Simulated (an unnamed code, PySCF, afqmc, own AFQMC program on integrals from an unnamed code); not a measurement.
# CH5Al at 17 levels of theory: results, times and hardware

CH5Al has 7 atoms, and is taken here as neutral and with spin multiplicity 1. A run at the CCSDT(Q)/cc-pVTZ level (134 basis functions) finished in 49 s in the unnamed code, on one NVIDIA H100 GPU and 2 threads of an AMD EPYC 7R13 (Zen 3).

Neighbour distances: Al–C 2.24 Å, Al–H 1.60 to 1.65 Å, C–H 1.08 to 1.09 Å. Single points, computed with the unnamed code.

| Method | Basis | Energy (hartree) | Correlation energy (hartree) | Dipole (D) | Wall time | Hardware | Notes |
| --- | --- | --- | --- | --- | --- | --- | --- |
| PBE | cc-pVTZ (134 functions) | −283.23361 | – | – | 9.0 s | 1 × NVIDIA H100 + 2 threads, AMD EPYC 7R13 (Zen 3) | unrestricted |
| B97M-V | cc-pVTZ (134 functions) | −283.38061 | – | – | 11 s | 1 × NVIDIA H100 + 2 threads, AMD EPYC 7R13 (Zen 3) | unrestricted |
| r²SCAN | cc-pVTZ (134 functions) | −283.38005 | – | 1.58 | 13 s | 1 × NVIDIA H100 + 2 threads, AMD EPYC 7R13 (Zen 3) | unrestricted; also forces |
| HF | cc-pVTZ (134 functions) | −282.60054 | – | – | 6.0 s | 1 thread, AMD EPYC 7R13 (Zen 3) | unrestricted |
| B3LYP | cc-pVTZ (134 functions) | −283.46469 | – | – | 10 s | 1 × NVIDIA H100 + 2 threads, AMD EPYC 7R13 (Zen 3) | unrestricted |
| HSE06 | cc-pVDZ (57 functions) | −283.22592 | – | – | 6.0 s | 1 thread, AMD EPYC 7B13 (Zen 3) | unrestricted |
| PBE0 | cc-pVTZ (134 functions) | −283.26215 | – | 2.09 | 14 s | 1 × NVIDIA H100 + 2 threads, AMD EPYC 7R13 (Zen 3) | unrestricted; also forces |
| B2PLYP | cc-pVTZ (134 functions) | −283.26290 | – | – | 10 s | 1 × NVIDIA H100 + 2 threads, AMD EPYC 7R13 (Zen 3) | 6 frozen orbitals; unrestricted |
| MP2 | def2-mTZVP (56 functions) | −282.75485 | −0.20270 | – | 0.36 s | 1 thread, AMD EPYC 7B13 (Zen 3) | 6 frozen orbitals; unrestricted; no search from other starts |
| RPA@PBE | cc-pVTZ (134 functions) | −283.08674 | −0.53607 | – | 8.5 s | 1 × NVIDIA H100 + 2 threads, AMD EPYC 7R13 (Zen 3) | 6 frozen orbitals; unrestricted |
| CCSD(T) | cc-pVTZ (134 functions) | −282.90161 | −0.33048 | – | 8.0 s | 1 × NVIDIA H100 + 2 threads, AMD EPYC 7R13 (Zen 3) | 6 frozen orbitals; also forces |
| CCSDT(Q) | cc-pVTZ (134 functions) | −282.90327 | −0.33213 | – | 49 s | 1 × NVIDIA H100 + 2 threads, AMD EPYC 7R13 (Zen 3) | 6 frozen orbitals |

No ratio to PBE/cc-pVTZ is drawn for the higher levels, because of different hardware or settings or searches for a lower state. ⟨S²⟩ of the unrestricted determinant reaches 1.00, against 0.00 for a pure spin state. CCSDT(Q)/cc-pVTZ lies 1.66 millihartree below CCSD(T)/cc-pVTZ.

Another geometry was used too. Neighbour distances: Al–C 1.95 Å, Al–H 1.59 Å, C–H 1.09 to 1.10 Å. Single points, run with PySCF 2.14.0.

| Method | Basis | Energy (hartree) | Correlation energy (hartree) | HOMO–LUMO gap (eV) | Dipole (D) | Notes |
| --- | --- | --- | --- | --- | --- | --- |
| PBE | STO-6G (19 functions) | −282.28164 | – | 7.43 | 0.08 |  |
| r²SCAN | STO-6G (19 functions) | −282.44989 | – | 8.27 | 0.06 |  |
| PBE0 | STO-6G (19 functions) | −282.33035 | – | 10.04 | 0.03 |  |
| B2PLYP | STO-6G (19 functions) | −282.27842 | – | – | – | 6 frozen orbitals |
| MP2 | STO-6G (19 functions) | −281.75602 | −0.08565 | – | – | 6 frozen orbitals |
| CISD | STO-6G (19 functions) | −281.78222 | −0.11185 | – | – | 6 frozen orbitals |
| G₀W₀@BP86 | def2-SVP (57 functions) | – | – | 10.57 | – |  |
| CCSD(T) | STO-6G (19 functions) | −281.78948 | −0.11911 | – | – | 6 frozen orbitals |
| CCSDTQ | STO-6G (19 functions) | −281.78984 | −0.11947 | – | – | 6 frozen orbitals |

The GW gap is that between quasiparticle levels. CCSDTQ/STO-6G lies 0.36 millihartree below CCSD(T)/STO-6G.

Neighbour distances: Al–C 1.95 Å, Al–H 1.59 Å, C–H 1.09 to 1.10 Å. Single point, computed with afqmc (an in-house AFQMC program). Settings: cc-pVDZ (57 functions); 12 correlated electrons; integrals made beforehand. AFQMC/HF (phaseless, with the HF trial state; statistical error 1.83 millihartree) result: energy −282.94735 hartree.

Neighbour distances: Al–C 1.95 Å, Al–H 1.59 Å, C–H 1.09 to 1.10 Å. Single points, run with the unnamed code. Settings: STO-3G (19 functions). Each run used 1 thread of an Arm Neoverse V1.

| Method | Energy (hartree) | Wall time | Notes |
| --- | --- | --- | --- |
| PBE | −279.91143 | 1.2 s |  |
| full CI | −279.43735 | 13 s | 6 frozen orbitals |

On like hardware and at like settings, full CI took about 10 times as long as PBE.

The CCSDT(Q)/cc-pVTZ run was launched with `dft run in.yaml --threads 2 --pin off --events-out ev --progress --plain --max-ram 24576MiB --backend cuda --devices 0, --max-vram 18GiB`.

Each time is the wall time of a single run on a host shared with other jobs, which makes it rough. Other jobs may have used the GPU too. The times of the unnamed code are those of a development build of December 2026. Unless noted, its times include a search for a lower state from other starts. Results belong to these settings; their convergence is not shown here.
